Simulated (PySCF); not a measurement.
# What PBE and PBE0 cost for C4H8OPSi

C4H8OPSi (SMILES [PH3+][SiH2]c1ccco1) has 15 atoms, and is taken here with a charge of +1 and with spin multiplicity 1. An NMR calculation at the PBE0/pcSseg-1 level (173 basis functions) took 21 s in PySCF, on 1 thread of an Arm Neoverse V1. Every run below took under a minute.

Neighbour distances include: Si–P 2.35 Å, Si–C 1.86 Å, C–O 1.34 to 1.37 Å, C–C 1.36 to 1.41 Å. NMR calculations, computed with PySCF 2.14.0 (with in-house routines). Settings: density fitting. Each one ran with 1 thread of an Arm Neoverse V1.

| Method | Basis | Mean C shielding (ppm) | Mean H shielding (ppm) | HOMO–LUMO gap (eV) | Wall time | Notes |
| --- | --- | --- | --- | --- | --- | --- |
| B97-D | pcSseg-1 (173 functions) | 48.1 | 25.67 | 3.56 | 32 s |  |
| PBE | def2-SVP (146 functions) | 64.5 | 25.61 | 3.56 | 34 s | also field gradients, a triplet excitation and fields on a grid |
| PBE0 | pcSseg-1 (173 functions) | 46.9 | 25.44 | 5.37 | 21 s | also field gradients |

No ratio to PBE/def2-SVP is drawn for PBE0/pcSseg-1, since the runs differ in settings.

Times are wall-clock times, each measured once on a host shared with other jobs, which makes it rough. Results belong to these settings; their convergence is not shown here.
